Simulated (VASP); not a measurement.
# What PBE and r²SCAN cost for Be2ZnO3

The system is a crystal of composition Be2ZnO3. A run at the r²SCAN level (12 atoms, 6×6×6 k mesh) needed 23 min in VASP, with 1 MPI rank on an AMD EPYC (Zen 5).

Cell: 12 atoms, space group Cc, edges of 5.027, 5.027 and 4.920 Å, angles of 98.8°, 98.8° and 120.6°, 8.49 Å³ per atom. Single points with forces and stress, run with VASP 6.6.1. Settings: a 6×6×6 k mesh; no spin polarisation.

| Method | Basis | Gap (eV) | Pressure (GPa) | Largest force (eV/Å) | Wall time | Hardware |
| --- | --- | --- | --- | --- | --- | --- |
| PBE | PAW (Be, O, Zn), 520 eV | 3.55 | 0.7 | 0.069 | 12 min | 1 MPI rank, AMD EPYC 7R13 (Zen 3) |
| r²SCAN | PAW (Be, O, Zn), 660 eV | 4.16 | −4.9 | 0.136 | 23 min | 1 MPI rank, AMD EPYC (Zen 5) |

No ratio is drawn from the two times, since the runs differ in hardware and settings. The time of r²SCAN includes a first step with PBE, which took 6.3 min.

Each step of the r²SCAN run was launched with `mpirun -np 1 vasp_std > vasp.out`.

Each time is the wall time of a single run on a shared host, where other jobs can slow it. Gaps are read on the k mesh, which can miss the band edges. The results hold for the settings shown, and need not be converged.
